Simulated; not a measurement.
How long does HSE06 take for Li65O31?

The system is a supercell of composition Li65O31 with a charge of +2 per cell. A run at the HSE06 level (96 atoms, 1×1×1 shifted k mesh) finished in 34 s, on one NVIDIA GB300 GPU and 8 threads of an Arm Neoverse V2. Every run below took under a minute.

Cell: 96 atoms, edges of 9.160 Å, angles of 90°, 8.01 Å³ per atom. Single point with forces, populations and analysis of states, computed with an electronic-structure code. Settings: plane waves to 420 eV with PAW; a 1×1×1 shifted k mesh; spin-polarised; symmetry off. HSE06 took 34 s on one NVIDIA GB300 GPU and 8 threads of an Arm Neoverse V2. Result: gap 2.37 eV, largest force 0.081 eV/Å, net moment 1.00 μB.

Starting cell: 96 atoms, edges of 9.160 Å, angles of 90°, 8.01 Å³ per atom. Its atoms' positions may differ from those above. Relaxation of the atoms, run with an electronic-structure code. Further output: populations. Settings: plane waves to 420 eV with PAW; a 1×1×1 shifted k mesh; spin-polarised; symmetry off. PBEsol took 18 s on one NVIDIA GB300 GPU and 8 threads of an Arm Neoverse V2. Result: gap 1.49 eV, net moment 1.00 μB.

The HSE06 run was launched with:
    dft run in.yaml --threads 8 --pin off --max-ram 118750MiB --runs-dir r --events-out ev --progress --plain --backend cuda --devices 0,

Each time is the wall time of a single run on a host shared with other jobs, which makes it rough. Other jobs may have used the GPU too. The times of the program are those of a development build of December 2026. With spin, its times can include a search for a lower state. Gaps lie between the cell's highest filled and lowest empty level on the k mesh. The results hold for the settings shown, and need not be converged.
